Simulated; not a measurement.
# CH5FNSc: results and run times by method

CH5FNSc has 9 atoms, and is taken here with a charge of −1 and with spin multiplicity 2. A run at the B3LYP-D3(BJ)/cc-pVDZ level (110 basis functions) needed 2.2 s, on 4 threads of an Intel Xeon Platinum 8581C (Emerald Rapids). Every run below took under a minute.

Neighbour distances include: Sc–F 1.85 Å, Sc–N 1.97 Å, Sc–C 2.19 Å, N–H 1.01 Å. Single points with forces, run with an electronic-structure code. Settings: unrestricted. Each run used 4 threads of an Intel Xeon Platinum 8581C (Emerald Rapids).
- B3LYP-D3(BJ) (cc-pVDZ, 110 functions): 2.2 s; energy −956.60189 hartree
- ωB97X-V (x2c-TZVPPall, 227 functions): 53 s; energy −960.15615 hartree

No cost ratio is given, since the runs differ in settings.

The B3LYP-D3(BJ)/cc-pVDZ run was launched with `dft run in.yaml --threads 4 --pin off --events-out ev --progress --plain --max-ram 10444MiB`.

Each time is the wall time of a single run on a shared host, where other jobs can slow it. The program was a development build of December 2026, and later builds may differ in speed. Unless noted, its times include a search for a lower state from other starts. Results belong to these settings; their convergence is not shown here.
